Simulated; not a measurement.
# CBCu at 2 levels of theory: results, times and hardware

CBCu (SMILES [C+]#[B-][Cu]) has 3 atoms, and is taken here as neutral and with spin multiplicity 3, which need not be its ground state. A run at the CCSD(T)/def2-TZVPP level (126 basis functions) needed 86 s, on 1 thread of an Intel Xeon Platinum 8488C (Sapphire Rapids). Every run below took under five minutes.

Neighbour distances: Cu–B 1.88 Å, B–C 1.48 Å. Single point, computed with an electronic-structure code. Settings: def2-TZVPP (126 functions); unrestricted. CCSD(T) (7 frozen orbitals) took 86 s on 1 thread of an Intel Xeon Platinum 8488C (Sapphire Rapids). Result: energy −1702.30170 hartree, correlation energy −0.98711 hartree.

Another geometry was used too. Neighbour distances: Cu–B 1.93 Å, B–C 1.30 Å. Single point, run with an electronic-structure code. Settings: def2-SVP (59 functions); unrestricted; no search from other starts. r²SCAN-D4 took 3.3 s on 1 thread of an Intel Xeon Platinum 8488C (Sapphire Rapids). Result: energy −1702.89082 hartree.

The CCSD(T)/def2-TZVPP run was launched with `dft run input.yaml --threads 1 --pin off --max-ram 2610MiB --events-out events.jsonl --progress --plain --runs-dir runs`.

Each time is the wall time of a single run on a host shared with other jobs, which makes it rough. The times of the program are those of a development build of December 2026. Unless noted, its times include a search for a lower state from other starts. Results belong to these settings; their convergence is not shown here.
